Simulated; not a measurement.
Au3Ag4: results and run times by method

Au3Ag4 has 7 atoms, and is taken here with a charge of −1 and with spin multiplicity 1. A run at the RPA@PBE/def2-TZVPD level (289 basis functions) took 31 s, on 4 threads of an Arm Neoverse V2, building on an earlier run. Every run below took under a minute.

Neighbour distances: Au–Au 2.63 to 2.82 Å, Au–Ag 2.62 to 2.93 Å, Ag–Ag 2.66 to 2.72 Å. Single points, computed with an electronic-structure code. Settings: def2-TZVPD (289 functions); no search from other starts; core potential; started from an earlier run. Each run used 4 threads of an Arm Neoverse V2.

Method      Energy (hartree)  Correlation energy (hartree)  HOMO–LUMO gap (eV)  Wall time  Notes
PBE-D4      −995.70302        –                             1.04                7.0 s      also forces
r²SCAN-D4   −995.88187        –                             1.20                15 s
PBE0-D4     −995.45238        –                             2.05                13 s
r²SCAN0-D4  −995.51012        –                             2.19                24 s
ωB97M-V     −994.91987        –                             4.78                47 s
MP2         −992.40293        −3.40168                      –                   19 s       no frozen orbitals
RPA@PBE     −993.12105        −4.29113                      –                   31 s       no frozen orbitals

No ratio to PBE-D4 is drawn for the higher levels, since the runs differ in settings.

The RPA@PBE run was launched with:
    dft run in.yaml --threads 4 --pin off --events-out ev --progress --plain --max-ram 4787MiB

Times are wall-clock times, each measured once on a shared host, where other jobs can slow it. The program was a development build of December 2026, and later builds may differ in speed. Results belong to these settings; their convergence is not shown here.
